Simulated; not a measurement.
# Timings for CHBr2Cl: ωB97 and PBE0

CHBr2Cl has 5 atoms, and is taken here with a charge of −1 and with spin multiplicity 2. A run at the PBE0/def2-TZVPD level (206 basis functions) took 12 s, on 1 thread of an Intel Xeon 6975P-C (Granite Rapids). Every run below took under a minute.

Neighbour distances: C–Br 1.96 Å, C–Cl 1.78 Å, C–H 1.08 Å. Single point, run with an electronic-structure code. Settings: def2-TZVPD (206 functions); unrestricted; no search from other starts. PBE0 took 12 s on 1 thread of an Intel Xeon 6975P-C (Granite Rapids). Result: energy −5646.45427 hartree.

Another geometry was used too. Neighbour distances: C–Br 2.09 to 2.34 Å, C–Cl 1.79 Å, C–H 1.05 Å. The geometry need not be a minimum. Single point with forces, run with an electronic-structure code. Settings: def2-SVP (101 functions); unrestricted. ωB97 took 13 s on 4 threads of an Arm Neoverse V1. Result: energy −5646.65787 hartree.

The PBE0/def2-TZVPD run was launched with `dft run input.yaml --threads 1 --pin off --max-ram 2610MiB --events-out events.jsonl --progress --plain --runs-dir runs`.

Each time is the wall time of a single run on a host shared with other jobs, which makes it rough. The program was a development build of December 2026, and later builds may differ in speed. Unless noted, its times include a search for a lower state from other starts. The results hold for the settings shown, and need not be converged.
